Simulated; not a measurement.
# InSn9H16 at 6 levels of theory: results, times and hardware

InSn9H16 has 26 atoms, and is taken here as neutral and with spin multiplicity 2. A run at the RPA@PBE/def2-SVP level (340 basis functions) finished in 15 s, on one NVIDIA H100 GPU and 2 threads of an AMD EPYC 7R13 (Zen 3), building on an earlier run. Every run below took under a minute.

Neighbour distances: Sn–Sn 2.82 to 2.83 Å, In–Sn 2.80 to 2.95 Å, Sn–H 1.74 to 1.75 Å, In–H 1.75 Å. Single points, computed with an electronic-structure code. Settings: unrestricted; no search from other starts; core potential. Each run used one NVIDIA H100 GPU and 2 threads of an AMD EPYC 7R13 (Zen 3).
- PBE-D4 (def2-SVP, 340 functions; started from an earlier run): 7.0 s; energy −2128.49337 hartree
- r²SCAN-D4 (def2-TZVP, 596 functions; density fitting; started from an earlier run; also forces): 18 s; energy −2129.39486 hartree, dipole 0.99 D
- PBE0-D4 (def2-SVP, 340 functions; started from an earlier run): 14 s; energy −2128.60607 hartree
- B2PLYP (def2-SVP, 340 functions; 40 frozen orbitals; also forces): 28 s; energy −2125.69566 hartree
- MP2 (def2-SVP, 340 functions; 40 frozen orbitals; started from an earlier run): 12 s; energy −2119.80346 hartree, correlation energy −1.10440 hartree
- RPA@PBE (def2-SVP, 340 functions; 40 frozen orbitals; started from an earlier run): 15 s; energy −2120.55473 hartree, correlation energy −2.04035 hartree

No ratio to PBE-D4/def2-SVP is drawn for the higher levels, because of different settings or a start from an earlier run.

The RPA@PBE/def2-SVP run was launched with `dft run in.yaml --threads 2 --pin off --events-out ev --progress --plain --max-ram 32768MiB --backend cuda --devices 0, --max-vram 18GiB`.

Each time is the wall time of a single run on a host shared with other jobs, which makes it rough. Other jobs may have used the GPU too. The program was a development build of December 2026, and later builds may differ in speed. Results belong to these settings; their convergence is not shown here.
